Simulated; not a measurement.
# The cost of calculations on Ti4O4

The system is a slab of composition Ti4O4. A run at the r²SCAN level (8 atoms, 10×10×1 k mesh) finished in 26 s, on 4 threads of an Arm Neoverse V1.

Cell: 8 atoms, edges of 3.031, 3.031 and 26.332 Å, angles of 90°, 90° and 120°. Single points with forces, run with an electronic-structure code. Settings: a 10×10×1 k mesh; no spin polarisation.

| Method | Basis | Gap (eV) | Largest force (eV/Å) | Wall time | Hardware | Notes |
| --- | --- | --- | --- | --- | --- | --- |
| PBE | PAW, 420 eV | none | 6.245 | 3.2 s | 4 threads, AMD EPYC 7R43 (Zen 3) |  |
| r²SCAN | PAW, 500 eV | none | 6.891 | 26 s | 4 threads, Arm Neoverse V1 | also DOS |

No ratio is drawn from the two times, since the runs differ in hardware and settings. The forces show that the atoms are well away from equilibrium.

The r²SCAN run was launched with `dft run input.yaml --threads 4 --pin off --max-ram 11264MiB --backend cpu --events-out ev --progress --plain --runs-dir out`.

Times are wall-clock times, each measured once on a host shared with other jobs, which makes it rough. The times of the program are those of a development build of December 2026. The results hold for the settings shown, and need not be converged.
